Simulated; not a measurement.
# What PBE0 and CCSD(T) cost for GeSi2NH3

GeSi2NH3 (SMILES N1[Si]2=[GeH][SiH]12) has 7 atoms, and is taken here as neutral and with spin multiplicity 1. A run at the CCSD(T)/def2-SVP level (97 basis functions) needed 22 s, on 1 thread of an Arm Neoverse N1. Every run below took under a minute.

Neighbour distances include: Ge–Si 2.31 to 2.52 Å, Si–Si 2.56 Å, Si–N 1.74 to 1.76 Å, Ge–H 1.58 Å. Single points, computed with an electronic-structure code. Each run used 1 thread of an Arm Neoverse N1.

| Method | Basis | Energy (hartree) | Correlation energy (hartree) | HOMO–LUMO gap (eV) | Dipole (D) | Wall time | Notes |
| --- | --- | --- | --- | --- | --- | --- | --- |
| PBE0 | def2-TZVPD (204 functions) | −2712.00213 | – | 3.78 | 2.37 | 30 s | also forces |
| MP2 | def2-TZVPP (205 functions) | −2710.10486 | −0.67721 | – | – | 20 s | 20 frozen orbitals |
| CCSD(T) | def2-SVP (97 functions) | −2709.51321 | −0.62457 | – | – | 22 s | 20 frozen orbitals |

No ratio to PBE0/def2-TZVPD is drawn for MP2/def2-TZVPP or CCSD(T)/def2-SVP, since the runs differ in settings.

The CCSD(T)/def2-SVP run was launched with `dft run input.yaml --threads 1 --pin off --max-ram 2610MiB --events-out events.jsonl --progress --plain --runs-dir runs`.

Each time is the wall time of a single run on a shared host, where other jobs can slow it. The program was a development build of December 2026, and later builds may differ in speed. Unless noted, its times include a search for a lower state from other starts. Results belong to these settings; their convergence is not shown here.
